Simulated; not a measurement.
# Timings for TiRu3O8: PBE and r²SCAN

The system is a crystal of composition TiRu3O8. A run at the r²SCAN level (12 atoms, 8×8×6 k mesh) needed 2.4 min, on 4 threads of an Intel Xeon at 2.5 GHz (Skylake/Cascade Lake). Every run below took under five minutes.

Cell: 12 atoms, space group Cmmm, edges of 4.629, 4.629 and 5.999 Å, angles of 90°, 90° and 90.3°, 10.71 Å³ per atom. Single points with forces and stress, computed with an electronic-structure code. Settings: no spin polarisation. Each run used 4 threads of an Intel Xeon at 2.5 GHz (Skylake/Cascade Lake).
- PBE (plane waves to 420 eV with PAW; 6×6×4 mesh): 9.9 s; no gap, pressure 0.1 GPa, largest force 0.057 eV/Å
- r²SCAN (plane waves to 500 eV with PAW; 8×8×6 mesh; also bands on a path, DOS, populations and fields on a grid): 2.4 min; no gap, pressure −5.8 GPa, largest force 0.188 eV/Å

No cost ratio is given, since the runs differ in settings.

The r²SCAN run was launched with `dft run input.yaml --threads 4 --pin off --max-ram 8192MiB --backend cpu --events-out ev --progress --plain --runs-dir out`.

Times are wall-clock times, each measured once on a host shared with other jobs, which makes it rough. The times of the program are those of a development build of December 2026. Results belong to these settings; their convergence is not shown here.
